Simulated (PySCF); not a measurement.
The cost of calculations on SnNH3Cl4

SnNH3Cl4 has 9 atoms, and is taken here as neutral and with spin multiplicity 1. A run at the CCSD(T)/def2-SVP level (127 basis functions) took 2.9 min in PySCF, on 2 threads of an AMD EPYC 7R43 (Zen 3).

Neighbour distances: Sn–Cl 2.28 to 2.31 Å, Sn–N 2.07 Å, Cl–H 1.47 Å, N–H 1.02 Å. No bond of normal length joins SnNH2Cl3 and HCl, which come within 1.38 Å. The geometry comes from a search for a transition state. Single points, computed with PySCF 2.14.0. Settings: density fitting; core potential. Hardware for each run: 2 threads of an AMD EPYC 7R43 (Zen 3).

Method     Basis                       Energy (hartree)  Correlation energy (hartree)  HOMO–LUMO gap (eV)  Dipole (D)  Wall time  Notes
PBE-D4     def2-TZVPP (291 functions)  −2111.08969       –                             3.01                3.94        40 s
SVWN5      def2-TZVPP (291 functions)  −2105.19646       –                             2.85                3.99        31 s
r²SCAN-D4  def2-TZVPP (291 functions)  −2111.83556       –                             3.52                4.05        64 s
B3LYP-D4   def2-TZVPP (291 functions)  −2112.04436       –                             4.73                4.01        27 s
PBE0-D4    def2-TZVPP (291 functions)  −2111.24592       –                             5.33                4.04        26 s
ωB97M-V    def2-TZVPP (291 functions)  −2111.73700       –                             9.69                4.01        2.3 min
PBE-QIDH   def2-TZVPP (291 functions)  −2110.70107       –                             –                   –           31 s       25 frozen orbitals
MP2        def2-TZVPP (291 functions)  −2109.08317       −1.31506                      –                   –           13 s       25 frozen orbitals
CCSD(T)    def2-SVP (127 functions)    −2107.96312       −0.91085                      –                   –           2.9 min    25 frozen orbitals

On like hardware and at like settings, ωB97M-V/def2-TZVPP took about 3.5 times as long as PBE-D4/def2-TZVPP, PBE-QIDH/def2-TZVPP about 0.77 times and MP2/def2-TZVPP about 0.32 times. A ratio under one can come from fewer iterations or a quieter host. No ratio to PBE-D4/def2-TZVPP is drawn for CCSD(T)/def2-SVP, since the runs differ in settings.

The CCSD(T)/def2-SVP run was launched with:
    python input.py

Each time is the wall time of a single run on a host shared with other jobs, which makes it rough. The results hold for the settings shown, and need not be converged.
